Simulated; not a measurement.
# BaCu4As2: results and run times by method

The system is a crystal of composition BaCu4As2. A relaxation of cell and atoms at the r²SCAN level (7 atoms, 7×7×7 k mesh) needed 1.8 min, on 2 threads of an Intel Xeon Platinum 8488C (Sapphire Rapids).

Starting cell: 7 atoms, space group R-3m, edges of 8.517 Å, angles of 28.8°, 18.09 Å³ per atom. Relaxations of cell and atoms, run with an electronic-structure code. Settings: a 7×7×7 k mesh; no spin polarisation. Hardware for each run: 2 threads of an Intel Xeon Platinum 8488C (Sapphire Rapids).

| Method | Basis | Relaxed volume (Å³/atom) | Gap (eV) | Wall time |
| --- | --- | --- | --- | --- |
| LDA | PAW (an earlier set), 420 eV | 16.74 | none | 71 s |
| PBE | PAW (an earlier set), 420 eV | 18.28 | none | 61 s |
| r²SCAN | PAW (an earlier set), 500 eV | 17.86 | none | 1.8 min |

No ratio to PBE is drawn for r²SCAN, since the runs differ in settings.

The r²SCAN run was launched with `dft run input.yaml --threads 2 --pin off --max-ram 5632MiB --backend cpu --events-out ev --progress --plain --runs-dir out`.

Times are wall-clock times, each measured once on a shared host, where other jobs can slow it. The times of the program are those of a development build of December 2026. The results hold for the settings shown, and need not be converged.
